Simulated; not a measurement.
CH3O4S at 5 levels of theory: results, times and hardware

CH3O4S (SMILES CS(=O)(=O)O[O]) has 9 atoms, and is taken here as neutral and with spin multiplicity 2. A geometry optimisation at the B3LYP-D4/def2-TZVPP level (239 basis functions) took 55 s, on 4 threads of an Intel Xeon 6975P-C (Granite Rapids).

Neighbour distances at the start: S–O 1.47 to 2.01 Å, C–S 1.81 Å, O–O 1.27 Å, C–H 1.10 to 1.11 Å. Geometry optimisations, run with an electronic-structure code. Settings: unrestricted.

Method     Basis                       Energy (hartree)  Dipole (D)  Wall time  Hardware
PBE-D4     def2-SVP (103 functions)    −737.91066        3.35        14 s       4 threads, Intel Xeon Platinum 8488C (Sapphire Rapids)
r²SCAN-D4  def2-TZVPP (239 functions)  −738.83260        3.69        50 s       4 threads, Intel Xeon 6975P-C (Granite Rapids)
HF         6-31G* (100 functions)      −736.36118        4.33        27 s       4 threads, Intel Xeon Platinum 8488C (Sapphire Rapids)
B3LYP-D4   def2-TZVPP (239 functions)  −739.03296        3.78        55 s       4 threads, Intel Xeon 6975P-C (Granite Rapids)
PBE0-D4    def2-TZVPP (239 functions)  −738.51782        3.73        1.8 min    4 threads, Intel Xeon Platinum 8488C (Sapphire Rapids)

No ratio to PBE-D4/def2-SVP is drawn for r²SCAN-D4/def2-TZVPP, B3LYP-D4/def2-TZVPP or PBE0-D4/def2-TZVPP, since the runs differ in hardware or settings.

The B3LYP-D4/def2-TZVPP run was launched with:
    dft run input.yaml --threads 4 --pin off --max-ram 10240MiB --backend cpu --events-out ev --progress --plain --runs-dir out

Each time is the wall time of a single run on a shared host, where other jobs can slow it. The times of the program are those of a development build of December 2026. Unless noted, its times include a search for a lower state from other starts. The results hold for the settings shown, and need not be converged.
